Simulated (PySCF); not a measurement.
# The cost of calculations on C3H7FSi2

C3H7FSi2 (SMILES FC[SiH2]C#C[SiH3]) has 13 atoms, and is taken here as neutral and with spin multiplicity 1. An NMR calculation at the PBE0/pcSseg-1 level (151 basis functions) finished in 14 s in PySCF, on 1 thread of an Arm Neoverse V1. Every run below took under a minute.

Neighbour distances include: Si–C 1.85 to 1.92 Å, C–F 1.38 Å, C–C 1.21 Å, Si–H 1.46 to 1.47 Å. NMR calculations with field gradients, run with PySCF 2.14.0 (with in-house routines). Settings: density fitting. Each one ran with 1 thread of an Arm Neoverse V1.

| Method | Basis | Mean C shielding (ppm) | Mean H shielding (ppm) | HOMO–LUMO gap (eV) | Wall time | Notes |
| --- | --- | --- | --- | --- | --- | --- |
| CAM-B3LYP | 6-31++G** (158 functions) | 101.7 | 27.31 | 9.76 | 22 s | continuum solvent, chloroform |
| PBE0 | pcSseg-1 (151 functions) | 84.0 | 27.15 | 7.43 | 14 s |  |

No cost ratio is given, since the runs differ in settings.

Times are wall-clock times, each measured once on a host shared with other jobs, which makes it rough. The results hold for the settings shown, and need not be converged.
